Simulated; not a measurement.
# LuPt3: results and run times by method

The system is a crystal of composition LuPt3. A run at the r²SCAN level (8 atoms, 6×6×8 k mesh) needed 89 s, on 1 thread of an Intel Xeon at 2.5 GHz (Skylake/Cascade Lake).

Cell: 8 atoms, space group P6_3/mmc, edges of 5.814, 5.814 and 4.714 Å, angles of 90°, 90° and 120°, 17.25 Å³ per atom. Single points with forces and stress, run with an electronic-structure code. Settings: a 6×6×8 k mesh; no spin polarisation. Each one ran with 1 thread of an Intel Xeon at 2.5 GHz (Skylake/Cascade Lake).
- PBE (plane waves to 420 eV with PAW; also bands on a path, DOS, Bader charges, populations and fields on a grid): 5.6 min; no gap, pressure 0.0 GPa, largest force 0.000 eV/Å
- r²SCAN (plane waves to 500 eV with PAW): 89 s; no gap, pressure −4.4 GPa, largest force 0.047 eV/Å

No cost ratio is given, since the runs differ in settings.

The r²SCAN run was launched with `dft run input.yaml --threads 1 --pin off --max-ram 2560MiB --backend cpu --events-out ev --progress --plain --runs-dir out`.

Times are wall-clock times, each measured once on a shared host, where other jobs can slow it. The times of the program are those of a development build of December 2026. The results hold for the settings shown, and need not be converged.
